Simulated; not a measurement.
# Timings for CH5AlBN: r²SCAN and ωB97M-V

CH5AlBN (SMILES [CH3][Al]1[BH][NH]1) has 9 atoms, and is taken here as neutral and with spin multiplicity 3, which need not be its ground state. A run at the ωB97M-V/aug-cc-pVDZ level (141 basis functions) finished in 41 s, on 2 threads of an Arm Neoverse V2.

Neighbour distances include: Al–N 1.82 Å, Al–C 1.95 Å, Al–B 2.00 Å, B–N 1.40 Å. Single point with forces, computed with an electronic-structure code. Settings: aug-cc-pVDZ (141 functions); restricted open-shell. ωB97M-V took 41 s on 2 threads of an Arm Neoverse V2. Result: energy −362.95909 hartree, dipole 1.62 D.

Another geometry was used too. Neighbour distances include: Al–C 1.81 Å, Al–B 2.05 Å, B–N 1.55 Å, N–H 0.67 Å. No bond of normal length joins CH4AlBN and H, which come within 1.43 Å. The geometry need not be a minimum. Single point with forces, computed with an electronic-structure code. Settings: def2-TZVP (160 functions); unrestricted. r²SCAN took 12 s on 2 threads of an Arm Neoverse V2. Result: energy −362.59139 hartree, dipole 1.93 D.

The ωB97M-V/aug-cc-pVDZ run was launched with `dft run in.yaml --threads 2 --pin off --events-out ev --progress --plain --max-ram 4352MiB`.

Each time is the wall time of a single run on a shared host, where other jobs can slow it. The times of the program are those of a development build of December 2026. Unless noted, its times include a search for a lower state from other starts. Results belong to these settings; their convergence is not shown here.
